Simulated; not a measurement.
# Ga2SeS: results and run times by method

The system is a crystal of composition Ga2SeS. A run at the HSE06 level (16 atoms, 4×4×1 k mesh) finished in 6.0 min, on 4 threads of an Intel Xeon Platinum 8259CL (Cascade Lake). Every run below took under ten minutes.

Cell: 16 atoms, space group Pm, edges of 7.359, 3.681 and 15.732 Å, angles of 90°, 90° and 120°, 23.06 Å³ per atom. Single points with bands on a path, computed with an electronic-structure code. Settings: no spin polarisation. Each run used 4 threads of an Intel Xeon Platinum 8259CL (Cascade Lake).

| Method | Basis | k mesh | Gap (eV) | Pressure (GPa) | Largest force (eV/Å) | Wall time | Notes |
| --- | --- | --- | --- | --- | --- | --- | --- |
| PBE-D3(BJ) | PAW, 420 eV | 4×4×1 | 1.18 | 0.1 | 0.022 | 16 s | also forces and stress |
| r²SCAN | PAW, 500 eV | 8×8×2 | 1.64 | −0.2 | 0.330 | 2.7 min | also forces and stress |
| HSE06 | PAW, 420 eV | 4×4×1 | 2.04 | – | – | 6.0 min |  |

No ratio to PBE-D3(BJ) is drawn for r²SCAN or HSE06, since the runs differ in settings. The gap is 0.86 eV wider with HSE06 than with PBE-D3(BJ).

Starting cell: 16 atoms, space group Pm, edges of 3.693, 6.397 and 16.178 Å, angles of 90°, 23.89 Å³ per atom. Relaxations of cell and atoms, computed with an electronic-structure code. Settings: a 6×4×2 k mesh; no spin polarisation.

| Method | Basis | Relaxed volume (Å³/atom) | Gap (eV) | Wall time | Hardware |
| --- | --- | --- | --- | --- | --- |
| PBE | PAW, 420 eV | 25.88 | 1.47 | 1.7 min | 4 threads, Intel Xeon Platinum 8488C (Sapphire Rapids) |
| r²SCAN+rVV10 | PAW, 500 eV | 23.15 | 1.68 | 6.1 min | 4 threads, Intel Xeon at 2.7 GHz |

No ratio is drawn from the two times, since the runs differ in hardware and settings.

The HSE06 run was launched with `dft run input.yaml --threads 4 --pin off --max-ram 10240MiB --backend cpu --events-out ev --progress --plain --runs-dir out`.

Each time is the wall time of a single run on a host shared with other jobs, which makes it rough. The program was a development build of December 2026, and later builds may differ in speed. Gaps are read on the k mesh, which can miss the band edges. The results hold for the settings shown, and need not be converged.
